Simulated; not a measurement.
# MgNH8O7: results and run times by method

MgNH8O7 has 17 atoms, and is taken here with a charge of +1 and with spin multiplicity 1. A geometry optimisation at the PBE0-D4/def2-TZVP level (328 basis functions) finished in 4.8 min, on 4 threads of an Intel Xeon Platinum 8488C (Sapphire Rapids). Every run below took under five minutes.

Neighbour distances at the start: Mg–O 2.08 to 2.13 Å, Mg–N 2.50 Å, N–O 1.20 to 1.31 Å, O–H 0.98 Å. Geometry optimisations, computed with an electronic-structure code.

| Method | Basis | Energy (hartree) | Wall time | Hardware |
| --- | --- | --- | --- | --- |
| PBE-D4 | def2-SVP (170 functions) | −784.86406 | 54 s | 4 threads, Intel Xeon Platinum 8375C (Ice Lake) |
| HF | 6-31G* (155 functions) | −782.57058 | 94 s | 4 threads, Intel Xeon Platinum 8375C (Ice Lake) |
| PBE0-D4 | def2-TZVP (328 functions) | −785.62548 | 4.8 min | 4 threads, Intel Xeon Platinum 8488C (Sapphire Rapids) |

No ratio to PBE-D4/def2-SVP is drawn for PBE0-D4/def2-TZVP, since the runs differ in hardware and settings.

The PBE0-D4/def2-TZVP run was launched with `dft run input.yaml --threads 4 --pin off --max-ram 10240MiB --backend cpu --events-out ev --progress --plain --runs-dir out`.

Times are wall-clock times, each measured once on a shared host, where other jobs can slow it. The program was a development build of December 2026, and later builds may differ in speed. Unless noted, its times include a search for a lower state from other starts. Results belong to these settings; their convergence is not shown here.
